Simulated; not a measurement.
# C2H7NSSi: results and run times by method

C2H7NSSi (SMILES C=N[SiH2]SC) has 12 atoms, and is taken here as neutral and with spin multiplicity 1. A run at the CCSD(T)/def2-SVP level (113 basis functions) finished in 11 s, on 2 threads of an Intel Xeon Platinum 8488C (Sapphire Rapids). Every run below took under a minute.

Neighbour distances include: Si–S 2.14 Å, C–S 1.84 Å, Si–N 1.76 Å, C–N 1.26 Å. Single points, computed with an electronic-structure code. Each run used 2 threads of an Intel Xeon Platinum 8488C (Sapphire Rapids).

| Method | Basis | Energy (hartree) | Correlation energy (hartree) | Wall time | Notes |
| --- | --- | --- | --- | --- | --- |
| MP2 | def2-TZVPP (275 functions) | −821.65475 | −0.83457 | 6.6 s | 13 frozen orbitals |
| CCSD(T) | def2-SVP (113 functions) | −821.17116 | −0.75031 | 11 s | 13 frozen orbitals |

No cost ratio is given, since the runs differ in settings.

Another geometry was used too. Neighbour distances include: Si–S 2.15 Å, C–S 1.82 Å, Si–N 1.71 Å, C–N 1.25 Å. Single point, run with an electronic-structure code. Settings: def2-SVP (113 functions); no search from other starts. r²SCAN-D4 took 1.4 s on 2 threads of an Intel Xeon Platinum 8488C (Sapphire Rapids). Result: energy −822.40993 hartree.

The CCSD(T)/def2-SVP run was launched with `dft run input.yaml --threads 2 --pin off --max-ram 4350MiB --events-out events.jsonl --progress --plain --runs-dir runs`.

Times are wall-clock times, each measured once on a shared host, where other jobs can slow it. The program was a development build of December 2026, and later builds may differ in speed. Unless noted, its times include a search for a lower state from other starts. Results belong to these settings; their convergence is not shown here.
